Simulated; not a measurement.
# B8H13 at 6 levels of theory: results, times and hardware

B8H13 has 21 atoms, and is taken here with a charge of −1 and with spin multiplicity 1. A run at the RPA@PBE/def2-SVPD level (264 basis functions) finished in 17 s, on 4 threads of an Arm Neoverse V1, building on an earlier run. Every run below took under a minute.

Neighbour distances: B–B 1.68 to 1.85 Å, B–H 1.20 to 1.44 Å. Single points, run with an electronic-structure code. Settings: no search from other starts. Each one ran with 4 threads of an Arm Neoverse V1.
- PBE-D4 (def2-TZVPD, 413 functions; started from an earlier run; also forces): 13 s; energy −206.43370 hartree, HOMO–LUMO gap 3.54 eV
- r²SCAN-D4 (def2-TZVPD, 413 functions; started from an earlier run): 18 s; energy −206.63425 hartree, HOMO–LUMO gap 3.87 eV
- HF (STO-3G, 53 functions): 0.35 s; energy −202.37562 hartree, HOMO–LUMO gap 12.28 eV
- PBE0-D4 (def2-TZVPD, 413 functions; started from an earlier run): 21 s; energy −206.49614 hartree, HOMO–LUMO gap 5.21 eV
- MP2 (def2-SVPD, 264 functions; 8 frozen orbitals; started from an earlier run): 9.5 s; energy −205.73061 hartree, correlation energy −0.89224 hartree
- RPA@PBE (def2-SVPD, 264 functions; 8 frozen orbitals; started from an earlier run): 17 s; energy −206.31746 hartree, correlation energy −1.53668 hartree

No ratio to PBE-D4/def2-TZVPD is drawn for the higher levels, since the runs differ in settings.

The RPA@PBE/def2-SVPD run was launched with `dft run in.yaml --threads 4 --pin off --events-out ev --progress --plain --max-ram 4787MiB`.

Each time is the wall time of a single run on a shared host, where other jobs can slow it. The program was a development build of December 2026, and later builds may differ in speed. Results belong to these settings; their convergence is not shown here.
